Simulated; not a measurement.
# What HF and r²SCAN cost for C2H5BF

C2H5BF has 9 atoms, and is taken here as neutral and with spin multiplicity 2. A run at the r²SCAN-D4/def2-SVP level (81 basis functions) finished in 2.1 s, on 2 threads of an Arm Neoverse V1.

Neighbour distances include: C–F 1.35 Å, C–C 1.43 Å, B–C 1.66 to 1.74 Å, C–H 1.08 Å. Single points, computed with an electronic-structure code. Settings: unrestricted. Each one ran with 2 threads of an Arm Neoverse V1.

| Method | Basis | Energy (hartree) | Wall time | Notes |
| --- | --- | --- | --- | --- |
| r²SCAN-D4 | def2-SVP (81 functions) | −203.56203 | 2.1 s | no search from other starts |
| HF | STO-3G (25 functions) | −200.03592 | 0.12 s |  |

No ratio is drawn from the two times, since the runs differ in settings.

The r²SCAN-D4/def2-SVP run was launched with `dft run input.yaml --threads 2 --pin off --max-ram 4350MiB --events-out events.jsonl --progress --plain --runs-dir runs`.

Each time is the wall time of a single run on a host shared with other jobs, which makes it rough. The times of the program are those of a development build of December 2026. Unless noted, its times include a search for a lower state from other starts. Results belong to these settings; their convergence is not shown here.
